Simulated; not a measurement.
Timings for SnSiH4O: PBE, CCSD(T) and more

SnSiH4O has 7 atoms, and is taken here as neutral and with spin multiplicity 1. A run at the CCSD(T)/def2-TZVPP level (179 basis functions) finished in 55 s, on 2 threads of an Intel Xeon Platinum 8175M (Skylake). Every run below took under a minute.

Neighbour distances: Sn–Si 2.69 Å, Sn–O 1.98 Å, Si–H 1.49 to 1.50 Å, O–H 0.96 Å. Single points, run with an electronic-structure code. Settings: def2-TZVPP (179 functions); core potential. Hardware for each run: 2 threads of an Intel Xeon Platinum 8175M (Skylake).

Method     Energy (hartree)  Correlation energy (hartree)  HOMO–LUMO gap (eV)  Wall time  Notes
PBE-D4     −581.25127        –                             –                   2.2 s
r²SCAN-D4  −581.49465        –                             –                   3.7 s
B3LYP-D4   −581.59032        –                             –                   2.8 s
PBE0-D4    −581.28279        –                             3.64                3.1 s
ωB97M-V    −581.37560        –                             –                   9.0 s
CCSD(T)    −580.25563        −0.72641                      –                   55 s       10 frozen orbitals

With matching settings and hardware, r²SCAN-D4 took about 1.7 times as long as PBE-D4, ωB97M-V about 4.1 times and CCSD(T) about 25 times.

The CCSD(T) run was launched with:
    dft run in.yaml --threads 2 --pin off --events-out ev --progress --plain --max-ram 4352MiB

Each time is the wall time of a single run on a shared host, where other jobs can slow it. The program was a development build of December 2026, and later builds may differ in speed. Unless noted, its times include a search for a lower state from other starts. Results belong to these settings; their convergence is not shown here.
